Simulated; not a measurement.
# How long does PBE0 take for Cu2I?

Cu2I has 3 atoms, and is taken here with a charge of +1 and with spin multiplicity 1. A run at the PBE0-D4/def2-TZVP level (140 basis functions) finished in 2.6 s, on 4 threads of an Arm Neoverse V2, building on an earlier run. Every run below took under ten seconds.

Neighbour distances: Cu–I 2.55 Å, Cu–Cu 2.31 Å. Single points, computed with an electronic-structure code. Settings: def2-TZVP (140 functions); no search from other starts; core potential; started from an earlier run. Each run used 4 threads of an Arm Neoverse V2.

| Method | Energy (hartree) | HOMO–LUMO gap (eV) | Wall time |
| --- | --- | --- | --- |
| PBE-D4 | −3578.06680 | 1.81 | 1.4 s |
| r²SCAN-D4 | −3578.64639 | 2.15 | 3.2 s |
| PBE0-D4 | −3578.08691 | 3.85 | 2.6 s |

No ratio to PBE-D4 is drawn for r²SCAN-D4 or PBE0-D4, because of a start from an earlier run.

The PBE0-D4 run was launched with `dft run in.yaml --threads 4 --pin off --events-out ev --progress --plain --max-ram 3916MiB`.

Times are wall-clock times, each measured once on a host shared with other jobs, which makes it rough. The program was a development build of December 2026, and later builds may differ in speed. The results hold for the settings shown, and need not be converged.
